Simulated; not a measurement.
# C4H9ClGeO: results and run times by method

C4H9ClGeO (SMILES Cl[CH2][GeH2][O]C1CC1) has 16 atoms, and is taken here as neutral and with spin multiplicity 1. A run at the r²SCAN-D4/def2-SVP level (165 basis functions) finished in 3.0 s, on 4 threads of an Arm Neoverse V1.

Neighbour distances include: Ge–O 1.75 Å, Ge–C 1.99 Å, C–Cl 1.78 Å, C–O 1.39 Å. Single points, computed with an electronic-structure code. Hardware for each run: 4 threads of an Arm Neoverse V1.
- r²SCAN-D4 (def2-SVP, 165 functions; no search from other starts): 3.0 s; energy −2769.48815 hartree
- HF (STO-3G, 61 functions): 0.32 s; energy −2735.03685 hartree

No cost ratio is given, since the runs differ in settings.

The r²SCAN-D4/def2-SVP run was launched with `dft run input.yaml --threads 4 --pin off --max-ram 7830MiB --events-out events.jsonl --progress --plain --runs-dir runs`.

Times are wall-clock times, each measured once on a shared host, where other jobs can slow it. The times of the program are those of a development build of December 2026. Unless noted, its times include a search for a lower state from other starts. The results hold for the settings shown, and need not be converged.
